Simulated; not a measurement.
# PuPtP at 2 levels of theory: results, times and hardware

The system is a periodic cell of composition PuPtP. A run at the LC-ωPBE level (3 atoms, 6×6×4 k mesh) needed 7.5 min, on 4 threads of an Arm Neoverse V1, building on an earlier run. Every run below took under ten minutes.

Cell: 3 atoms, edges of 4.178, 4.213 and 4.018 Å, angles of 90°, 90° and 119.7°, 20.47 Å³ per atom. Single points with forces, stress, populations and fields on a grid, run with an electronic-structure code. Settings: plane waves to 420 eV with PAW; a 6×6×4 k mesh; spin-polarised. Hardware for each run: 4 threads of an Arm Neoverse V1.
- PBE: 32 s; no gap, pressure −4.1 GPa, largest force 0.185 eV/Å, net moment 5.15 μB
- LC-ωPBE (started from an earlier run; also DOS): 7.5 min; no gap, pressure −5.7 GPa, largest force 0.112 eV/Å, net moment 5.21 μB

No ratio is drawn from the two times, since the runs differ in settings.

The LC-ωPBE run was launched with `dft run input.yaml --threads 4 --pin off --max-ram 6144MiB --backend cpu --events-out ev --progress --plain --runs-dir out`.

Times are wall-clock times, each measured once on a host shared with other jobs, which makes it rough. The program was a development build of December 2026, and later builds may differ in speed. With spin, its times can include a search for a lower state. Some runs may not have reached the lowest state. Results belong to these settings; their convergence is not shown here.
